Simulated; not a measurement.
# How long does RPA@PBE take for SmF6?

SmF6 has 7 atoms, and is taken here with a charge of −3 and with spin multiplicity 6, which need not be its ground state. A run at the RPA@PBE/def2-TZVP level (279 basis functions) needed 28 s, on 4 threads of an Intel Xeon 6975P-C (Granite Rapids), building on an earlier run. Every run below took under five minutes.

Neighbour distances: Sm–F 2.27 to 2.29 Å. Single points, run with an electronic-structure code. Settings: def2-TZVP (279 functions); unrestricted; no search from other starts; core potential; started from an earlier run. Hardware for each run: 4 threads of an Intel Xeon 6975P-C (Granite Rapids).

| Method | Energy (hartree) | Correlation energy (hartree) | Wall time | Notes |
| --- | --- | --- | --- | --- |
| LDA | −1253.06351 | – | 6.0 s |  |
| PBE-D4 | −1256.92532 | – | 24 s | also forces |
| B97M-V | −1256.90978 | – | 47 s |  |
| r²SCAN-D4 | −1257.23730 | – | 42 s | also forces |
| BHLYP-D4 | −1257.01933 | – | 1.8 min |  |
| PBE0-D4 | −1256.84182 | – | 27 s |  |
| ωB97X-V | −1257.18404 | – | 59 s |  |
| PBE-QIDH | −1256.45381 | – | 91 s | 10 frozen orbitals |
| MP2 | −1255.56925 | −2.49683 | 43 s | 10 frozen orbitals |
| RPA@PBE | −1256.46294 | −3.57989 | 28 s | 10 frozen orbitals |

No ratio to PBE-D4 is drawn for the higher levels, because of different settings or a start from an earlier run. The highest filled level lies above zero in at least one run, where the extra charge is then held only by the finite basis.

The RPA@PBE run was launched with `dft run in.yaml --threads 4 --pin off --events-out ev --progress --plain --max-ram 8704MiB`.

Times are wall-clock times, each measured once on a shared host, where other jobs can slow it. The times of the program are those of a development build of December 2026. Results belong to these settings; their convergence is not shown here.
